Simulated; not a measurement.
How long does CCSD(T) take for GeSiH4O?

GeSiH4O (SMILES [O]1[SiH2][GeH2]1) has 7 atoms, and is taken here as neutral and with spin multiplicity 1. A run at the CCSD(T)/def2-TZVPP level (177 basis functions) took 46 s, on 2 threads of an Arm Neoverse V2. Every run below took under a minute.

Neighbour distances include: Ge–Si 2.26 Å, Ge–O 1.89 Å, Si–O 1.65 Å, Ge–H 1.54 Å. Single points, computed with an electronic-structure code. Each one ran with 2 threads of an Arm Neoverse V2.

Method      Basis                       Energy (hartree)  Correlation energy (hartree)  HOMO–LUMO gap (eV)  Dipole (D)  Wall time  Notes
BLYP-D4     def2-TZVPP (177 functions)  −2444.22004       –                             4.00                –           1.9 s
revPBE-D4   def2-TZVPP (177 functions)  −2443.93937       –                             4.07                –           1.9 s
B97M-V      def2-TZVPP (177 functions)  −2443.68837       –                             4.45                –           8.5 s
r²SCAN-D4   def2-TZVPP (177 functions)  −2444.10065       –                             4.49                1.54        4.2 s      also forces
HSE06-D4    def2-TZVPP (177 functions)  −2443.69682       –                             5.17                –           2.9 s
PBE0-D4     def2-TZVPP (177 functions)  −2443.70664       –                             5.93                –           2.3 s
r²SCAN0-D4  def2-TZVPP (177 functions)  −2444.06290       –                             –                   –           4.6 s
PBE-QIDH    def2-TZVPP (177 functions)  −2443.27930       –                             –                   –           4.5 s      15 frozen orbitals
MP2         def2-QZVPP (336 functions)  −2442.49706       −0.90777                      –                   –           15 s       15 frozen orbitals
RPA@PBE     def2-TZVPP (177 functions)  −2442.47660       −1.00474                      –                   –           4.4 s      15 frozen orbitals
CCSD(T)     def2-TZVPP (177 functions)  −2442.19607       −0.66200                      –                   –           46 s       15 frozen orbitals

On like hardware and at like settings, PBE-QIDH/def2-TZVPP took about 2.4 times as long as BLYP-D4/def2-TZVPP, RPA@PBE/def2-TZVPP about 2.4 times and CCSD(T)/def2-TZVPP about 25 times. No ratio to BLYP-D4/def2-TZVPP is drawn for r²SCAN-D4/def2-TZVPP or MP2/def2-QZVPP, since the runs differ in settings.

The CCSD(T)/def2-TZVPP run was launched with:
    dft run in.yaml --threads 2 --pin off --events-out ev --progress --plain --max-ram 4352MiB

Each time is the wall time of a single run on a shared host, where other jobs can slow it. The program was a development build of December 2026, and later builds may differ in speed. Unless noted, its times include a search for a lower state from other starts. Results belong to these settings; their convergence is not shown here.
